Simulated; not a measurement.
Timings for C3H8OSi3: r²SCAN, CCSD(T) and more

C3H8OSi3 (SMILES C#C[SiH2][SiH2][SiH2]C=O) has 15 atoms, and is taken here as neutral and with spin multiplicity 1. A run at the CCSD(T)/def2-SVP level (150 basis functions) needed 83 s, on 2 threads of an Intel Xeon at 2.5 GHz (Skylake/Cascade Lake). Every run below took under five minutes.

Neighbour distances include: Si–Si 2.35 to 2.36 Å, Si–C 1.84 to 1.94 Å, C–O 1.21 Å, C–C 1.22 Å. Single points, computed with an electronic-structure code. Each one ran with 2 threads of an Intel Xeon at 2.5 GHz (Skylake/Cascade Lake).

Method   Basis                       Energy (hartree)  Correlation energy (hartree)  Wall time  Notes
MP2      def2-TZVPP (362 functions)  −1061.00126       −1.05328                      59 s       19 frozen orbitals
CCSD(T)  def2-SVP (150 functions)    −1060.38138       −0.96400                      83 s       19 frozen orbitals

No ratio is drawn from the two times, since the runs differ in settings.

Another geometry was used too. Neighbour distances include: Si–Si 2.31 to 2.33 Å, Si–C 1.85 to 1.92 Å, C–O 1.21 Å, C–C 1.20 Å. Single point, computed with an electronic-structure code. Settings: def2-SVP (150 functions); no search from other starts. r²SCAN-D4 took 6.0 s on 2 threads of an Intel Xeon at 2.5 GHz (Skylake/Cascade Lake). Result: energy −1062.12849 hartree, HOMO–LUMO gap 3.41 eV.

The CCSD(T)/def2-SVP run was launched with:
    dft run input.yaml --threads 2 --pin off --max-ram 5220MiB --events-out events.jsonl --progress --plain --runs-dir runs

Times are wall-clock times, each measured once on a shared host, where other jobs can slow it. The times of the program are those of a development build of December 2026. Unless noted, its times include a search for a lower state from other starts. Results belong to these settings; their convergence is not shown here.
